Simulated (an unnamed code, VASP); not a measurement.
# Timings for Li2HfN2: PBE, HSE06 and more

The system is a crystal of composition Li2HfN2. A run at the HSE06 level (5 atoms, 6×6×4 k mesh) needed 25 s in the unnamed code, on 4 threads of an Intel Xeon 6975P-C (Granite Rapids).

Cell: 5 atoms, space group P-3m1, edges of 3.244, 3.244 and 5.423 Å, angles of 90°, 90° and 120°, 9.88 Å³ per atom. Single points with forces and stress, run with the unnamed code. Settings: no spin polarisation.

| Method | Basis | k mesh | Gap (eV) | Pressure (GPa) | Largest force (eV/Å) | Wall time | Hardware | Notes |
| --- | --- | --- | --- | --- | --- | --- | --- | --- |
| PBE | PAW, 420 eV | 6×6×4 | 1.86 | 2.9 | 0.172 | 1.4 s | 4 threads, Arm Neoverse N1 | also fields on a grid |
| r²SCAN | PAW, 500 eV | 12×12×6 | 2.27 | 0.0 | 0.001 | 2.4 s | 4 threads, Intel Xeon 6975P-C (Granite Rapids) | also bands on a path |
| HSE06 | PAW, 420 eV | 6×6×4 | 2.93 | −0.5 | 0.053 | 25 s | 4 threads, Intel Xeon 6975P-C (Granite Rapids) | also bands on a path |
| PBE0 | PAW, 420 eV | 6×6×4 | 3.64 | −0.4 | 0.051 | 25 s | 4 threads, Intel Xeon 6975P-C (Granite Rapids) | also bands on a path |

No ratio to PBE is drawn for r²SCAN, HSE06 or PBE0, since the runs differ in hardware and settings. From PBE to HSE06 the gap goes from 1.86 to 2.93 eV.

Starting cell: 5 atoms, space group P-3m1, edges of 3.228, 3.228 and 5.419 Å, angles of 90°, 90° and 120°, 9.78 Å³ per atom. Relaxation of cell and atoms, computed with VASP 6.6.1. Settings: plane waves to 830 eV with PAW (Hf_pv, Li_sv, N); a 12×12×4 k mesh; no spin polarisation; r²SCAN+rVV10 with 1 MPI rank on an Intel Xeon. Result: relaxed volume 9.78 Å³/atom, gap 2.32 eV.

r²SCAN+rVV10 includes a first relaxation with PBE.

The HSE06 run was launched with `dft run input.yaml --threads 4 --pin off --max-ram 5529MiB --backend cpu --events-out ev --progress --plain --runs-dir out`.

Each time is the wall time of a single run on a host shared with other jobs, which makes it rough. The times of the unnamed code are those of a development build of December 2026. Gaps are read on the k mesh, which can miss the band edges. The results hold for the settings shown, and need not be converged.
